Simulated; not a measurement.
# Timings for C5H6O: r²SCAN, CCSD(T) and more

C5H6O (SMILES CC#CCC=O) has 12 atoms, and is taken here as neutral and with spin multiplicity 1. A run at the CCSD(T)/def2-SVP level (114 basis functions) took 21 s, on 2 threads of an Arm Neoverse V1. Every run below took under a minute.

Neighbour distances: C–O 1.21 Å, C–C 1.22 to 1.53 Å, C–H 1.11 to 1.13 Å. Single points, computed with an electronic-structure code. Each one ran with 2 threads of an Arm Neoverse V1.
- MP2 (def2-TZVPP, 270 functions; 6 frozen orbitals): 9.0 s; energy −268.75542 hartree, correlation energy −1.02761 hartree
- CCSD(T) (def2-SVP, 114 functions; 6 frozen orbitals): 21 s; energy −268.34093 hartree, correlation energy −0.91755 hartree

No cost ratio is given, since the runs differ in settings.

Another geometry was used too. Neighbour distances: C–O 1.20 Å, C–C 1.20 to 1.51 Å, C–H 1.09 to 1.11 Å. Single point, computed with an electronic-structure code. Settings: def2-SVP (114 functions); no search from other starts. r²SCAN-D4 took 2.4 s on 2 threads of an Arm Neoverse V1. Result: energy −268.92805 hartree, HOMO–LUMO gap 4.54 eV.

The CCSD(T)/def2-SVP run was launched with `dft run input.yaml --threads 2 --pin off --max-ram 5220MiB --events-out events.jsonl --progress --plain --runs-dir runs`.

Each time is the wall time of a single run on a host shared with other jobs, which makes it rough. The times of the program are those of a development build of December 2026. Unless noted, its times include a search for a lower state from other starts. Results belong to these settings; their convergence is not shown here.
